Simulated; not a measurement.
# How long does CCSD(T) take for C4H7FO?

C4H7FO (SMILES CC(F)CC=O) has 13 atoms, and is taken here as neutral and with spin multiplicity 1. A run at the CCSD(T)/def2-SVP level (119 basis functions) needed 29 s, on 2 threads of an Arm Neoverse V1. Every run below took under a minute.

Neighbour distances: C–F 1.40 Å, C–O 1.21 Å, C–C 1.51 to 1.53 Å, C–H 1.10 to 1.12 Å. Single points, computed with an electronic-structure code. Each run used 2 threads of an Arm Neoverse V1.

| Method | Basis | Energy (hartree) | Correlation energy (hartree) | Wall time | Notes |
| --- | --- | --- | --- | --- | --- |
| MP2 | def2-TZVPP (284 functions) | −331.12538 | −1.14893 | 12 s | 6 frozen orbitals |
| CCSD(T) | def2-SVP (119 functions) | −330.58147 | −0.99427 | 29 s | 6 frozen orbitals |

No ratio is drawn from the two times, since the runs differ in settings.

Another geometry was used too. Neighbour distances: C–F 1.38 Å, C–O 1.20 Å, C–C 1.51 to 1.53 Å, C–H 1.09 to 1.11 Å. Single point, computed with an electronic-structure code. Settings: def2-SVP (119 functions); no search from other starts. r²SCAN-D4 took 2.8 s on 2 threads of an Arm Neoverse V1. Result: energy −331.26476 hartree, HOMO–LUMO gap 4.41 eV.

The CCSD(T)/def2-SVP run was launched with `dft run input.yaml --threads 2 --pin off --max-ram 5220MiB --events-out events.jsonl --progress --plain --runs-dir runs`.

Each time is the wall time of a single run on a host shared with other jobs, which makes it rough. The times of the program are those of a development build of December 2026. Unless noted, its times include a search for a lower state from other starts. Results belong to these settings; their convergence is not shown here.
